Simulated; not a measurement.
CaP at 2 levels of theory: results, times and hardware

The system is a crystal of composition CaP. A relaxation of cell and atoms at the r²SCAN level (6 atoms, 6×6×8 k mesh) took 1.8 min, on 1 thread of a virtual AMD Turin (Zen 5).

Starting cell: 6 atoms, space group P6/mmm, edges of 5.878, 5.878 and 4.743 Å, angles of 90°, 90° and 120°, 23.65 Å³ per atom. Relaxations of cell and atoms, run with an electronic-structure code. Settings: no spin polarisation.

Method  Basis        k mesh  Relaxed volume (Å³/atom)  Gap (eV)  Wall time  Hardware
PBE     PAW, 420 eV  3×3×4   28.69                     none      29 s       1 thread, Arm Neoverse V2
r²SCAN  PAW, 500 eV  6×6×8   27.86                     none      1.8 min    1 thread, virtual AMD Turin (Zen 5)

No cost ratio is given, since the runs differ in hardware and settings.

The r²SCAN run was launched with:
    dft run input.yaml --threads 1 --pin off --max-ram 3072MiB --backend cpu --events-out ev --progress --plain --runs-dir out

Each time is the wall time of a single run on a shared host, where other jobs can slow it. The times of the program are those of a development build of December 2026. Results belong to these settings; their convergence is not shown here.
